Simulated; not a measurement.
# Timings for B2N2: PBE, CCSD(T) and more

B2N2 has 4 atoms, and is taken here with a charge of −1 and with spin multiplicity 2. A run at the CCSD(T)/def2-TZVPPD level (148 basis functions) needed 45 s, on 4 threads of an Arm Neoverse V2, building on an earlier run.

Neighbour distances: B–N 1.32 to 1.33 Å. Single points, run with an electronic-structure code. Settings: unrestricted; no search from other starts; started from an earlier run. Each run used 4 threads of an Arm Neoverse V2.

| Method | Basis | Energy (hartree) | Correlation energy (hartree) | Wall time | Notes |
| --- | --- | --- | --- | --- | --- |
| LDA | def2-TZVPD (148 functions) | −157.81026 | – | 5.5 s |  |
| PBE-D4 | def2-TZVPD (148 functions) | −159.04510 | – | 14 s |  |
| B97M-V | def2-TZVPD (148 functions) | −159.25676 | – | 19 s |  |
| r²SCAN-D4 | def2-TZVPD (148 functions) | −159.15405 | – | 8.0 s |  |
| HF | def2-TZVPD (148 functions) | −158.32328 | – | 1.9 s |  |
| PBE0-D4 | def2-TZVPD (148 functions) | −159.04671 | – | 14 s | also forces |
| r²SCAN0-D4 | def2-TZVPD (148 functions) | −159.13153 | – | 8.5 s |  |
| B2PLYP | def2-TZVPD (148 functions) | −159.12009 | – | 13 s | 4 frozen orbitals |
| MP2 | def2-TZVPD (148 functions) | −158.84558 | −0.52229 | 18 s | 4 frozen orbitals |
| RPA@PBE | def2-TZVPD (148 functions) | −159.14854 | −0.89494 | 17 s | 4 frozen orbitals |
| CCSD(T) | def2-TZVPPD (148 functions) | −158.89703 | −0.57375 | 45 s | 4 frozen orbitals |

No ratio to PBE-D4/def2-TZVPD is drawn for the higher levels, because of different settings or a start from an earlier run.

The CCSD(T)/def2-TZVPPD run was launched with `dft run in.yaml --threads 4 --pin off --events-out ev --progress --plain --max-ram 3916MiB`.

Times are wall-clock times, each measured once on a host shared with other jobs, which makes it rough. The times of the program are those of a development build of December 2026. Results belong to these settings; their convergence is not shown here.
